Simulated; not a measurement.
# KNbF6 at 2 levels of theory: results, times and hardware

The system is a crystal of composition KNbF6. A run at the r²SCAN level (16 atoms, 4×4×2 k mesh) took 50 s, on 1 thread of an Arm Neoverse V1. Every run below took under a minute.

Cell: 16 atoms, space group P4_2/mcm, edges of 5.265, 5.265 and 9.620 Å, angles of 90°, 16.67 Å³ per atom. Single points with forces and stress, computed with an electronic-structure code. Settings: a 4×4×2 k mesh; no spin polarisation.
- PBE (plane waves to 420 eV with PAW): 8.8 s on 1 thread of an Intel Xeon Platinum 8488C (Sapphire Rapids); gap 5.31 eV, pressure −0.2 GPa, largest force 0.479 eV/Å
- r²SCAN (plane waves to 500 eV with PAW; also populations, fields on a grid and field gradients): 50 s on 1 thread of an Arm Neoverse V1; gap 5.80 eV, pressure −3.1 GPa, largest force 0.767 eV/Å

No cost ratio is given, since the runs differ in hardware and settings.

The r²SCAN run was launched with `dft run input.yaml --threads 1 --pin off --max-ram 2560MiB --backend cpu --events-out ev --progress --plain --runs-dir out`.

Times are wall-clock times, each measured once on a host shared with other jobs, which makes it rough. The program was a development build of December 2026, and later builds may differ in speed. Gaps are read on the k mesh, which can miss the band edges. Results belong to these settings; their convergence is not shown here.
